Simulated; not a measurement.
# CH6ClOScSi at 11 levels of theory: results, times and hardware

CH6ClOScSi has 11 atoms, and is taken here as neutral and with spin multiplicity 1. A run at the CCSD(T)/def2-TZVPP level (294 basis functions) finished in 7.0 s, on one NVIDIA H100 GPU and 2 threads of an AMD EPYC 7R13 (Zen 3). Every run below took under ten seconds.

Neighbour distances include: Sc–Cl 2.32 Å, Sc–Si 3.50 Å, Sc–O 1.87 Å, Sc–C 2.16 Å. Single points, run with an electronic-structure code. Each run used one NVIDIA H100 GPU and 2 threads of an AMD EPYC 7R13 (Zen 3).

| Method | Basis | Energy (hartree) | Correlation energy (hartree) | HOMO–LUMO gap (eV) | Dipole (D) | Wall time | Notes |
| --- | --- | --- | --- | --- | --- | --- | --- |
| BLYP-D4 | def2-TZVPP (294 functions) | −1627.58934 | – | 2.62 | – | 4.2 s |  |
| revPBE-D4 | def2-TZVPP (294 functions) | −1627.33203 | – | 2.87 | – | 2.8 s |  |
| B97M-V | def2-TZVPP (294 functions) | −1627.19138 | – | 3.24 | – | 5.5 s |  |
| r²SCAN-D4 | def2-TZVPP (294 functions) | −1627.44981 | – | 3.36 | 1.62 | 6.5 s | also forces |
| BHLYP-D4 | def2-TZVPP (294 functions) | −1627.53809 | – | 7.05 | – | 3.0 s |  |
| HSE06-D4 | def2-TZVPP (294 functions) | −1626.97512 | – | 4.31 | – | 3.0 s |  |
| PBE0-D4 | def2-TZVPP (294 functions) | −1627.00450 | – | 5.09 | – | 3.7 s |  |
| B2PLYP | def2-TZVPP (294 functions) | −1627.10196 | – | – | – | 3.8 s | 17 frozen orbitals |
| MP2 | def2-QZVPP (527 functions) | −1625.87337 | −1.12693 | – | – | 6.0 s | 17 frozen orbitals |
| RPA@PBE | def2-TZVPP (294 functions) | −1626.31149 | −1.70304 | – | – | 4.9 s | 17 frozen orbitals |
| CCSD(T) | def2-TZVPP (294 functions) | −1625.83199 | −1.12720 | – | – | 7.0 s | 17 frozen orbitals |

No ratio to BLYP-D4/def2-TZVPP is drawn for the higher levels, because of different settings or a GPU on a shared host.

The CCSD(T)/def2-TZVPP run was launched with `dft run in.yaml --threads 2 --pin off --events-out ev --progress --plain --max-ram 22528MiB --backend cuda --devices 0, --max-vram 18GiB`.

Each time is the wall time of a single run on a shared host, where other jobs can slow it. Other jobs may have used the GPU too. The program was a development build of December 2026, and later builds may differ in speed. Unless noted, its times include a search for a lower state from other starts. The results hold for the settings shown, and need not be converged.
